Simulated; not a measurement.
# C5H10O3: results and run times by method

C5H10O3 (SMILES COC(C)OC(C)=O) has 18 atoms, and is taken here as neutral and with spin multiplicity 1. A run at the CCSD(T)/def2-SVP level (162 basis functions) needed 87 s, on 4 threads of an Arm Neoverse V1. Every run below took under five minutes.

Neighbour distances: C–O 1.21 to 1.46 Å, C–C 1.51 Å, C–H 1.10 to 1.11 Å. Single points, computed with an electronic-structure code. Each run used 4 threads of an Arm Neoverse V1.

| Method | Basis | Energy (hartree) | Correlation energy (hartree) | Wall time | Notes |
| --- | --- | --- | --- | --- | --- |
| MP2 | def2-TZVPP (388 functions) | −421.47900 | −1.54551 | 15 s | 8 frozen orbitals |
| CCSD(T) | def2-SVP (162 functions) | −420.79136 | −1.34578 | 87 s | 8 frozen orbitals |

No cost ratio is given, since the runs differ in settings.

Another geometry was used too. Neighbour distances: C–O 1.20 to 1.44 Å, C–C 1.51 to 1.52 Å, C–H 1.09 to 1.11 Å. Single point, computed with an electronic-structure code. Settings: def2-SVP (162 functions); no search from other starts. r²SCAN-D4 took 2.6 s on 4 threads of an Arm Neoverse V1. Result: energy −421.68823 hartree.

The CCSD(T)/def2-SVP run was launched with `dft run input.yaml --threads 4 --pin off --max-ram 7830MiB --events-out events.jsonl --progress --plain --runs-dir runs`.

Times are wall-clock times, each measured once on a host shared with other jobs, which makes it rough. The program was a development build of December 2026, and later builds may differ in speed. Unless noted, its times include a search for a lower state from other starts. The results hold for the settings shown, and need not be converged.
